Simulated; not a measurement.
# How long does MP2 take for CH3Cl4FMoO?

CH3Cl4FMoO has 11 atoms, and is taken here with a charge of +1 and with spin multiplicity 2. A run at the MP2/def2-TZVPP level (359 basis functions) needed 41 s, on one NVIDIA H100 GPU and 2 threads of an AMD EPYC 7R13 (Zen 3). Every run below took under five minutes.

Neighbour distances include: Mo–Cl 2.29 to 2.33 Å, Mo–F 1.84 Å, Mo–O 1.80 Å, C–O 1.39 Å. The geometry need not be a minimum. Single points, run with an electronic-structure code. Settings: unrestricted; core potential.
- PBE (def2-SVP, 160 functions): 33 s on 2 threads of an AMD EPYC 7R13 (Zen 3); energy −2122.14851 hartree
- r²SCAN (def2-SVP, 160 functions): 76 s on 2 threads of an AMD EPYC 7R13 (Zen 3); energy −2122.90026 hartree
- B3LYP (def2-SVP, 160 functions): 48 s on 2 threads of an AMD EPYC 7R13 (Zen 3); energy −2123.11458 hartree
- PBE0 (def2-SVP, 160 functions): 29 s on 2 threads of an AMD EPYC 7R13 (Zen 3); energy −2122.18946 hartree
- B2PLYP (def2-SVP, 160 functions; 27 frozen orbitals): 1.8 min on 2 threads of an AMD EPYC 7R13 (Zen 3); energy −2122.07594 hartree
- MP2 (def2-TZVPP, 359 functions; 27 frozen orbitals): 41 s on one NVIDIA H100 GPU and 2 threads of an AMD EPYC 7R13 (Zen 3); energy −2120.97301 hartree, correlation energy −1.65731 hartree

No ratio to PBE/def2-SVP is drawn for the higher levels, because of different hardware or settings or searches for a lower state. ⟨S²⟩ of the unrestricted determinant reaches 1.77, against 0.75 for a pure spin state.

The MP2/def2-TZVPP run was launched with `dft run in.yaml --threads 2 --pin off --events-out ev --progress --plain --max-ram 49920MiB --backend cuda --devices 0, --max-vram 37GiB`.

Each time is the wall time of a single run on a shared host, where other jobs can slow it. Other jobs may have used the GPU too. The times of the program are those of a development build of December 2026. Unless noted, its times include a search for a lower state from other starts. Results belong to these settings; their convergence is not shown here.
